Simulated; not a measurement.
# Timings for B63N63Se: PBE, HSE06 and more

The system is a supercell of composition B63N63Se. A run at the HSE06 level (127 atoms, 1×1×1 shifted k mesh) finished in 19 s, on one NVIDIA H100 GPU and 4 threads of an AMD EPYC 7R13 (Zen 3), building on an earlier run. Every run below took under a minute.

Cell: 127 atoms, edges of 9.953, 9.953 and 12.991 Å, angles of 90°, 90° and 120°, 8.78 Å³ per atom. Single points with forces, run with an electronic-structure code. Settings: no spin polarisation. Each run used one NVIDIA H100 GPU and 4 threads of an AMD EPYC 7R13 (Zen 3).

| Method | Basis | k mesh | Gap (eV) | Largest force (eV/Å) | Wall time | Notes |
| --- | --- | --- | --- | --- | --- | --- |
| PBE | PAW (an earlier set), 420 eV | 2×2×2 shifted | 2.47 | 0.119 | 8.4 s | started from an earlier run; also populations and analysis of states |
| r²SCAN | PAW (an earlier set), 500 eV | 1×1×1 shifted | 2.85 | 0.218 | 3.4 s |  |
| HSE06 | PAW (an earlier set), 420 eV | 1×1×1 shifted | 3.75 | 0.504 | 19 s | started from an earlier run; also populations and analysis of states |

No ratio to PBE is drawn for r²SCAN or HSE06, since the runs differ in settings.

Times are wall-clock times, each measured once on a shared host, where other jobs can slow it. Other jobs may have used the GPU too. The program was a development build of December 2026, and later builds may differ in speed. Gaps lie between the cell's highest filled and lowest empty level on the k mesh. The 1×1×1 mesh is coarse, and a denser one would cost more. The results hold for the settings shown, and need not be converged.
